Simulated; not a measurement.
How long does r²SCAN take for C2H10AlBGe?

C2H10AlBGe has 15 atoms, and is taken here as neutral and with spin multiplicity 1. A run at the r²SCAN-D4/def2-SVP level (142 basis functions) needed 4.2 s, on 2 threads of an AMD EPYC 7R43 (Zen 3). Every run below took under ten seconds.

Neighbour distances include: Ge–C 1.97 Å, Al–C 1.99 to 2.02 Å, Al–B 2.50 Å, B–C 1.52 Å. Single points, run with an electronic-structure code. Hardware for each run: 2 threads of an AMD EPYC 7R43 (Zen 3).

Method     Basis                     Energy (hartree)  HOMO–LUMO gap (eV)  Wall time  Notes
r²SCAN-D4  def2-SVP (142 functions)  −2425.96403       4.14                4.2 s      no search from other starts
HF         STO-3G (52 functions)     −2395.81014       –                   0.59 s

No cost ratio is given, since the runs differ in settings.

The r²SCAN-D4/def2-SVP run was launched with:
    dft run input.yaml --threads 2 --pin off --max-ram 5220MiB --events-out events.jsonl --progress --plain --runs-dir runs

Each time is the wall time of a single run on a shared host, where other jobs can slow it. The times of the program are those of a development build of December 2026. Unless noted, its times include a search for a lower state from other starts. The results hold for the settings shown, and need not be converged.
